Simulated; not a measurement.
# LaAuSn: results and run times by method

The system is a crystal of composition LaAuSn. A relaxation of cell and atoms at the r²SCAN level (6 atoms, 5×5×3 k mesh) finished in 3.3 min, on 1 thread of an Arm Neoverse V1. Every run below took under five minutes.

Starting cell: 6 atoms, space group P6_3mc, edges of 4.733, 4.733 and 7.527 Å, angles of 90°, 90° and 60°, 24.33 Å³ per atom. Relaxation of cell and atoms, computed with an electronic-structure code. Settings: plane waves to 500 eV with PAW; a 5×5×3 k mesh; no spin polarisation. r²SCAN took 3.3 min on 1 thread of an Arm Neoverse V1. Result: relaxed volume 26.43 Å³/atom, no gap.

Starting cell: 6 atoms, space group P6_3mc, edges of 4.762, 4.762 and 8.050 Å, angles of 90°, 90° and 120°, 26.35 Å³ per atom. Relaxation of cell and atoms, computed with an electronic-structure code. Settings: plane waves to 420 eV with PAW; a 9×9×6 k mesh; no spin polarisation. PBE took 3.4 min on 1 thread of an Intel Xeon 6975P-C (Granite Rapids). Result: relaxed volume 26.57 Å³/atom, no gap.

The r²SCAN run was launched with `dft run input.yaml --threads 1 --pin off --max-ram 2560MiB --backend cpu --events-out ev --progress --plain --runs-dir out`.

Each time is the wall time of a single run on a host shared with other jobs, which makes it rough. The times of the program are those of a development build of December 2026. Results belong to these settings; their convergence is not shown here.
